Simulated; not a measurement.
# BSb2 at 4 levels of theory: results, times and hardware

BSb2 has 3 atoms, and is taken here as neutral and with spin multiplicity 2. A run at the CCSD(T)/def2-TZVPPD level (149 basis functions) finished in 36 s, on 4 threads of an Arm Neoverse V2, building on an earlier run.

Neighbour distances: B–Sb 2.07 Å. Single points, run with an electronic-structure code. Settings: unrestricted; no search from other starts; core potential; started from an earlier run. Hardware for each run: 4 threads of an Arm Neoverse V2.
- PBE-D4 (def2-TZVPD, 149 functions): 7.0 s; energy −505.26493 hartree
- r²SCAN-D4 (def2-TZVPD, 149 functions): 16 s; energy −505.47434 hartree
- PBE0-D4 (def2-TZVPD, 149 functions): 10 s; energy −505.27862 hartree
- CCSD(T) (def2-TZVPPD, 149 functions; 9 frozen orbitals): 36 s; energy −503.91392 hartree, correlation energy −0.73650 hartree

No ratio to PBE-D4/def2-TZVPD is drawn for r²SCAN-D4/def2-TZVPD, PBE0-D4/def2-TZVPD or CCSD(T)/def2-TZVPPD, because of different settings or a start from an earlier run. ⟨S²⟩ of the unrestricted determinant reaches 2.03, against 0.75 for a pure spin state.

The CCSD(T)/def2-TZVPPD run was launched with `dft run in.yaml --threads 4 --pin off --events-out ev --progress --plain --max-ram 3916MiB`.

Each time is the wall time of a single run on a shared host, where other jobs can slow it. The times of the program are those of a development build of December 2026. Results belong to these settings; their convergence is not shown here.
